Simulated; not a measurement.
# The cost of calculations on InAl7P8

The system is a periodic cell of composition InAl7P8. A run at the r²SCAN level (64 atoms, 1×1×1 shifted k mesh) needed 6.8 s, on one NVIDIA H100 GPU and 4 threads of an AMD EPYC 7R13 (Zen 3). Every run below took under a minute.

Cell: 64 atoms, space group P1, edges of 11.037 Å, angles of 90°, 21.01 Å³ per atom. Single point with forces, populations and analysis of states, computed with an electronic-structure code. Settings: plane waves to 500 eV with PAW; a 1×1×1 shifted k mesh; no spin polarisation; symmetry off. r²SCAN took 6.8 s on one NVIDIA H100 GPU and 4 threads of an AMD EPYC 7R13 (Zen 3). Result: gap 2.47 eV, largest force 0.066 eV/Å.

Starting cell: 64 atoms, space group P1, edges of 11.038 Å, angles of 90°, 21.01 Å³ per atom. Relaxation of the atoms and part of the cell, run with an electronic-structure code. Further output: populations. Settings: plane waves to 420 eV with PAW; a 1×1×1 shifted k mesh; no spin polarisation; symmetry off. PBEsol took 12 s on one NVIDIA H100 GPU and 4 threads of an AMD EPYC 7R13 (Zen 3). Result: relaxed volume 21.01 Å³/atom, gap 2.01 eV.

The r²SCAN run was launched with `dft run in.yaml --threads 4 --pin off --max-ram 42750MiB --runs-dir r --events-out ev --progress --plain --backend cuda --devices 0, --max-vram 37GiB`.

Each time is the wall time of a single run on a host shared with other jobs, which makes it rough. Other jobs may have used the GPU too. The times of the program are those of a development build of December 2026. Gaps are read on the k mesh, which can miss the band edges. Results belong to these settings; their convergence is not shown here.
